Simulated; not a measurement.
# Ga16SbN15 at 3 levels of theory: results, times and hardware

The system is a supercell of composition Ga16SbN15 with a charge of −1 per cell. A run at the HSE06 level (32 atoms, 1×1×1 shifted k mesh) took 38 s, on one NVIDIA H100 GPU and 2 threads of an AMD EPYC 7R13 (Zen 3), building on an earlier run.

Cell: 32 atoms, edges of 6.437, 6.437 and 10.486 Å, angles of 90°, 90° and 120°, 11.76 Å³ per atom. Single points with forces, run with an electronic-structure code. Settings: a 1×1×1 shifted k mesh; spin-polarised; total moment held. Each run used one NVIDIA H100 GPU and 2 threads of an AMD EPYC 7R13 (Zen 3).
- PBE (plane waves to 550 eV with PAW): 10 s; gap 0.59 eV, largest force 0.027 eV/Å, net moment 1.00 μB
- r²SCAN (plane waves to 500 eV with PAW): 6.5 s; gap 1.02 eV, largest force 0.124 eV/Å, net moment 1.00 μB
- HSE06 (plane waves to 420 eV with PAW; started from an earlier run; also populations, field gradients and analysis of states): 38 s; gap 1.64 eV, largest force 0.119 eV/Å, net moment 1.00 μB

No ratio to PBE is drawn for r²SCAN or HSE06, since the runs differ in settings. At one k point in this cell, the results of HSE06 may be off.

Times are wall-clock times, each measured once on a shared host, where other jobs can slow it. Other jobs may have used the GPU too. The program was a development build of December 2026, and later builds may differ in speed. With spin, its times can include a search for a lower state. Gaps lie between the cell's highest filled and lowest empty level on the k mesh. The 1×1×1 mesh is coarse, and a denser one would cost more. Results belong to these settings; their convergence is not shown here.
